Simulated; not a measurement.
# The cost of calculations on Rh3

Rh3 has 3 atoms, and is taken here with a charge of +1 and with spin multiplicity 3, which need not be its ground state. A run at the RPA@PBE/def2-TZVP level (120 basis functions) finished in 37 s, on 4 threads of an Arm Neoverse V2, building on an earlier run. Every run below took under five minutes.

Neighbour distances: Rh–Rh 2.49 to 2.70 Å. Single points, run with an electronic-structure code. Settings: unrestricted; no search from other starts. Hardware for each run: 4 threads of an Arm Neoverse V2.

| Method | Basis | Energy (hartree) | Correlation energy (hartree) | Wall time | Notes |
| --- | --- | --- | --- | --- | --- |
| PBE-D4 | def2-TZVP (120 functions) | −331.45923 | – | 20 s | core potential; started from an earlier run |
| B97M-V | def2-TZVP (120 functions) | −331.36054 | – | 2.2 min | core potential; started from an earlier run |
| r²SCAN-D4 | def2-TZVP (120 functions) | −331.49965 | – | 84 s | core potential; started from an earlier run |
| HF | STO-3G (81 functions) | −13919.10481 | – | 18 s |  |
| HSE06-D4 | def2-TZVP (120 functions) | −331.33869 | – | 13 s | core potential; started from an earlier run |
| LC-ωPBE | def2-TZVP (120 functions) | −331.39090 | – | 15 s | core potential; started from an earlier run |
| ωB97M-V | def2-TZVP (120 functions) | −331.11404 | – | 92 s | core potential; started from an earlier run |
| PBE-QIDH | def2-TZVP (120 functions) | −330.96017 | – | 31 s | no frozen orbitals; core potential; started from an earlier run |
| RPA@PBE | def2-TZVP (120 functions) | −330.71136 | −1.97674 | 37 s | no frozen orbitals; core potential; started from an earlier run |

No ratio to PBE-D4/def2-TZVP is drawn for the higher levels, because of a start from an earlier run. ⟨S²⟩ of the unrestricted determinant reaches 6.65, against 2.00 for a pure spin state.

The RPA@PBE/def2-TZVP run was launched with `dft run in.yaml --threads 4 --pin off --events-out ev --progress --plain --max-ram 3916MiB`.

Times are wall-clock times, each measured once on a host shared with other jobs, which makes it rough. The times of the program are those of a development build of December 2026. The results hold for the settings shown, and need not be converged.
